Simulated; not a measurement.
# What PBE and CCSDTQ cost for FeH

FeH has 2 atoms, and is taken here with a charge of +1 and with spin multiplicity 1. A run at the CCSDTQ/def2-SVP level (36 basis functions) needed 10 min, on 1 thread of an Intel Xeon Platinum 8259CL (Cascade Lake).

Neighbour distances: Fe–H 1.46 Å. Single points, run with an electronic-structure code. Each one ran with 1 thread of an Intel Xeon Platinum 8259CL (Cascade Lake).

| Method | Basis | Energy (hartree) | Correlation energy (hartree) | Wall time | Notes |
| --- | --- | --- | --- | --- | --- |
| PBE | def2-SVP (36 functions) | −1263.48520 | – | 32 s | unrestricted |
| r²SCAN | def2-SVP (36 functions) | −1263.71792 | – | 39 s | unrestricted |
| HF | def2-SVP (36 functions) | −1262.45029 | – | 14 s | unrestricted |
| HSE06 | def2-SVP (36 functions) | −1263.49713 | – | 31 s | unrestricted |
| PBE0 | def2-SVP (36 functions) | −1263.50339 | – | 11 s | unrestricted |
| ωB97M-V | def2-SVP (36 functions) | −1263.64964 | – | 91 s | unrestricted |
| B2PLYP | def2-SVP (36 functions) | −1263.42326 | – | 41 s | 9 frozen orbitals; unrestricted |
| MP2 | def2-mTZVP (36 functions) | −1262.67588 | −0.13117 | 8.0 s | 9 frozen orbitals; density fitting |
| RPA@PBE | def2-SVP (36 functions) | −1262.69293 | −0.29554 | 71 s | 9 frozen orbitals; unrestricted |
| CCSD(T) | def2-SVP (36 functions) | −1262.56652 | −0.17978 | 18 s | 9 frozen orbitals |
| CCSDT(Q) | def2-SVP (36 functions) | −1262.56940 | −0.18265 | 27 s | 9 frozen orbitals |
| CCSDTQ | def2-SVP (36 functions) | −1262.57004 | −0.18329 | 10 min | 9 frozen orbitals |

At the same numerical settings on the same kind of machine, CCSDT(Q)/def2-SVP took about 1.5 times as long as CCSD(T)/def2-SVP. No ratio to CCSD(T)/def2-SVP is drawn for CCSDTQ/def2-SVP, because of possibly different loads on the hosts. ⟨S²⟩ of the unrestricted determinant reaches 1.92, against 0.00 for a pure spin state. CCSDTQ/def2-SVP lies 3.52 millihartree below CCSD(T)/def2-SVP. The T1 diagnostic reaches 0.078, so coupled cluster is less dependable here than usual. A busy host probably lengthened the runs of HSE06/def2-SVP, MP2/def2-mTZVP and RPA@PBE/def2-SVP.

The CCSDTQ/def2-SVP run was launched with `dft run in.yaml --threads 1 --pin off --events-out ev --progress --plain --max-ram 2393MiB`.

Times are wall-clock times, each measured once on a shared host, where other jobs can slow it. The program was a development build of December 2026, and later builds may differ in speed. Unless noted, its times include a search for a lower state from other starts. Results belong to these settings; their convergence is not shown here.
